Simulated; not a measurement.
# The cost of calculations on Al2O

Al2O has 3 atoms, and is taken here as neutral and with spin multiplicity 5, which need not be its ground state. A run at the CCSDT(Q)/cc-pVTZ level (98 basis functions) finished in 35 s, on one NVIDIA H100 GPU and 2 threads of an AMD EPYC 7R13 (Zen 3). Every run below took under a minute.

Neighbour distances: Al–Al 2.55 Å, Al–O 1.61 Å. Single points, computed with an electronic-structure code.

| Method | Basis | Energy (hartree) | Correlation energy (hartree) | Wall time | Hardware | Notes |
| --- | --- | --- | --- | --- | --- | --- |
| PBE | cc-pVTZ (98 functions) | −559.61155 | – | 14 s | 1 × NVIDIA H100 + 2 threads, AMD EPYC 7R13 (Zen 3) | unrestricted |
| r²SCAN | cc-pVTZ (98 functions) | −559.87944 | – | 16 s | 1 × NVIDIA H100 + 2 threads, AMD EPYC 7R13 (Zen 3) | unrestricted |
| HF | cc-pVTZ (98 functions) | −558.64571 | – | 6.0 s | 1 thread, AMD EPYC 7R13 (Zen 3) | unrestricted |
| B3LYP | cc-pVTZ (98 functions) | −559.99348 | – | 8.0 s | 1 × NVIDIA H100 + 2 threads, AMD EPYC 7R13 (Zen 3) | unrestricted |
| PBE0 | cc-pVTZ (98 functions) | −559.65734 | – | 9.5 s | 1 × NVIDIA H100 + 2 threads, AMD EPYC 7R13 (Zen 3) | unrestricted |
| ωB97M-V | cc-pVTZ (98 functions) | −559.89900 | – | 14 s | 1 × NVIDIA H100 + 2 threads, AMD EPYC 7R13 (Zen 3) | unrestricted |
| B2PLYP | cc-pVTZ (98 functions) | −559.67610 | – | 14 s | 1 × NVIDIA H100 + 2 threads, AMD EPYC 7R13 (Zen 3) | 11 frozen orbitals; unrestricted |
| RPA@PBE | cc-pVTZ (98 functions) | −559.13205 | −0.51969 | 23 s | 1 × NVIDIA H100 + 2 threads, AMD EPYC 7R13 (Zen 3) | 11 frozen orbitals; unrestricted |
| FIC-NEVPT4(SD)(10,8) | 6-31G (35 functions) | −558.65287 | – | 2.6 s | 1 thread, Arm Neoverse V1 | frozen core; restricted open-shell; no search from other starts |
| CCSD(T) | cc-pVTZ (98 functions) | −558.96046 | −0.31474 | 36 s | 1 × NVIDIA H100 + 2 threads, AMD EPYC 7R13 (Zen 3) | 11 frozen orbitals; unrestricted |
| CCSD(T) | def2-QZVPP (197 functions) | −558.99610 | −0.33577 | 50 s | 4 threads, Arm Neoverse V2 | 11 frozen orbitals; unrestricted |
| CCSDT(Q) | cc-pVTZ (98 functions) | −558.96332 | −0.31759 | 35 s | 1 × NVIDIA H100 + 2 threads, AMD EPYC 7R13 (Zen 3) | 11 frozen orbitals; unrestricted |

No ratio to PBE/cc-pVTZ is drawn for the higher levels, because of different hardware or settings or searches for a lower state. CCSDT(Q)/cc-pVTZ lies 2.86 millihartree below CCSD(T)/cc-pVTZ.

The CCSDT(Q)/cc-pVTZ run was launched with `dft run in.yaml --threads 2 --pin off --events-out ev --progress --plain --max-ram 24576MiB --backend cuda --devices 0, --max-vram 18GiB`.

Each time is the wall time of a single run on a shared host, where other jobs can slow it. Other jobs may have used the GPU too. The program was a development build of December 2026, and later builds may differ in speed. Unless noted, its times include a search for a lower state from other starts. The results hold for the settings shown, and need not be converged.
